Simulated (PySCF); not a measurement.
# Timings for C3H10FIn: PBE, CCSD(T) and more

C3H10FIn has 15 atoms, and is taken here as neutral and with spin multiplicity 1. A run at the CCSD(T)/def2-SVP level (132 basis functions) needed 2.0 min in PySCF, on 2 threads of an Intel Xeon 6975P-C (Granite Rapids). Every run below took under five minutes.

Neighbour distances: In–C 2.16 to 2.20 Å, F–H 0.93 Å, C–H 1.09 to 1.10 Å. No bond of normal length joins C3H9In and HF, which come within 2.14 Å. Single points, run with PySCF 2.14.0. Settings: density fitting; core potential. Each one ran with 2 threads of an Intel Xeon 6975P-C (Granite Rapids).

| Method | Basis | Energy (hartree) | Correlation energy (hartree) | HOMO–LUMO gap (eV) | Dipole (D) | Wall time | Notes |
| --- | --- | --- | --- | --- | --- | --- | --- |
| PBE-D4 | def2-TZVPP (314 functions) | −410.13337 | – | 4.75 | 1.17 | 25 s |  |
| SVWN5 | def2-TZVPP (314 functions) | −408.28636 | – | 4.67 | 1.25 | 20 s |  |
| r²SCAN-D4 | def2-TZVPP (314 functions) | −410.35227 | – | 5.30 | 1.19 | 46 s |  |
| B3LYP-D4 | def2-TZVPP (314 functions) | −410.49451 | – | 6.15 | 1.20 | 21 s |  |
| PBE0-D4 | def2-TZVPP (314 functions) | −410.15704 | – | 6.65 | 1.23 | 19 s |  |
| ωB97M-V | def2-TZVPP (314 functions) | −410.23575 | – | 10.13 | 1.21 | 94 s |  |
| B2PLYP | def2-TZVPP (314 functions) | −410.01038 | – | – | – | 20 s | 8 frozen orbitals |
| MP2 | def2-TZVPP (314 functions) | −409.26426 | −1.12100 | – | – | 6.3 s | 8 frozen orbitals |
| CCSD(T) | def2-SVP (132 functions) | −408.69966 | −0.82547 | – | – | 2.0 min | 8 frozen orbitals |

At the same numerical settings on the same kind of machine, ωB97M-V/def2-TZVPP took about 3.7 times as long as PBE-D4/def2-TZVPP, B2PLYP/def2-TZVPP about 0.77 times and MP2/def2-TZVPP about 0.25 times. A ratio under one can come from fewer iterations or a quieter host. No ratio to PBE-D4/def2-TZVPP is drawn for CCSD(T)/def2-SVP, since the runs differ in settings.

The CCSD(T)/def2-SVP run was launched with `python input.py`.

Times are wall-clock times, each measured once on a shared host, where other jobs can slow it. The results hold for the settings shown, and need not be converged.
